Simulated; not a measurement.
# What PBE and r²SCAN cost for GdLaO2Br2

The system is a crystal of composition GdLaO2Br2. A relaxation of cell and atoms at the r²SCAN level (6 atoms, 6×6×4 k mesh) needed 2.1 min, on 8 threads of an Arm Neoverse V1.

Starting cell: 6 atoms, space group P4mm, edges of 4.048, 4.048 and 8.076 Å, angles of 90°, 22.06 Å³ per atom. Relaxations of cell and atoms, run with an electronic-structure code. Further output: populations. Settings: a 6×6×4 k mesh; spin-polarised.

| Method | Basis | Relaxed volume (Å³/atom) | Gap (eV) | Net moment (μB) | Wall time | Hardware | Notes |
| --- | --- | --- | --- | --- | --- | --- | --- |
| PBE | PAW, 420 eV | 24.14 | 2.89 | 7.00 | 99 s | 8 threads, Arm Neoverse V2 | also fields on a grid |
| PBEsol | PAW, 420 eV | 20.44 | 2.86 | 7.00 | 66 s | 8 threads, Arm Neoverse V2 | also fields on a grid |
| r²SCAN | PAW, 500 eV | 22.02 | 4.12 | 7.00 | 2.1 min | 8 threads, Arm Neoverse V1 |  |

No ratio to PBE is drawn for r²SCAN, since the runs differ in hardware and settings.

The r²SCAN run was launched with `dft run input.yaml --threads 8 --pin off --max-ram 14336MiB --backend cpu --events-out ev --progress --plain --runs-dir out`.

Times are wall-clock times, each measured once on a shared host, where other jobs can slow it. The program was a development build of December 2026, and later builds may differ in speed. Gaps are read on the k mesh, which can miss the band edges. Some runs may not have reached the lowest state. Results belong to these settings; their convergence is not shown here.
